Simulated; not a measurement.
# The cost of calculations on C3H6Mg

C3H6Mg has 10 atoms, and is taken here with a charge of +1 and with spin multiplicity 2. A run at the PBE0-D4/def2-TZVP level (161 basis functions) needed 2.6 s, on 4 threads of an Arm Neoverse V1, building on an earlier run.

Neighbour distances: Mg–C 2.10 Å, C–C 1.35 Å, C–H 1.11 Å. Single points, run with an electronic-structure code. Settings: def2-TZVP (161 functions); unrestricted; no search from other starts; started from an earlier run. Each run used 4 threads of an Arm Neoverse V1.

| Method | Energy (hartree) | Wall time |
| --- | --- | --- |
| PBE-D4 | −317.40736 | 2.0 s |
| r²SCAN-D4 | −317.58927 | 4.6 s |
| PBE0-D4 | −317.43173 | 2.6 s |

No ratio to PBE-D4 is drawn for r²SCAN-D4 or PBE0-D4, because of a start from an earlier run.

The PBE0-D4 run was launched with `dft run in.yaml --threads 4 --pin off --events-out ev --progress --plain --max-ram 3916MiB`.

Each time is the wall time of a single run on a shared host, where other jobs can slow it. The times of the program are those of a development build of December 2026. The results hold for the settings shown, and need not be converged.
